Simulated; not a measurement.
# Timings for CH4BO: PBE, CCSD(T) and more

CH4BO has 7 atoms, and is taken here with a charge of −1 and with spin multiplicity 1. A run at the CCSD(T)/def2-TZVPPD level (182 basis functions) needed 33 s, on 2 threads of an Arm Neoverse V2. Every run below took under a minute.

Neighbour distances include: B–O 1.44 Å, B–C 1.45 Å, O–H 0.96 Å, C–H 1.09 Å. Single points, run with an electronic-structure code. Settings: def2-TZVPPD (182 functions). Hardware for each run: 2 threads of an Arm Neoverse V2.
- PBE-D4: 1.6 s; energy −140.50345 hartree
- r²SCAN-D4: 3.0 s; energy −140.59825 hartree
- B3LYP-D4: 2.2 s; energy −140.69973 hartree
- PBE0-D4: 2.0 s; energy −140.51237 hartree, HOMO–LUMO gap 3.15 eV
- ωB97M-V: 6.5 s; energy −140.61837 hartree
- CCSD(T) (3 frozen orbitals): 33 s; energy −140.39481 hartree, correlation energy −0.58746 hartree

On like hardware and at like settings, r²SCAN-D4 took about 1.9 times as long as PBE-D4, ωB97M-V about 4.1 times and CCSD(T) about 21 times. The highest filled level lies above zero in at least one run, where the extra charge is then held only by the finite basis.

The CCSD(T) run was launched with `dft run in.yaml --threads 2 --pin off --events-out ev --progress --plain --max-ram 4352MiB`.

Times are wall-clock times, each measured once on a shared host, where other jobs can slow it. The times of the program are those of a development build of December 2026. Unless noted, its times include a search for a lower state from other starts. Results belong to these settings; their convergence is not shown here.
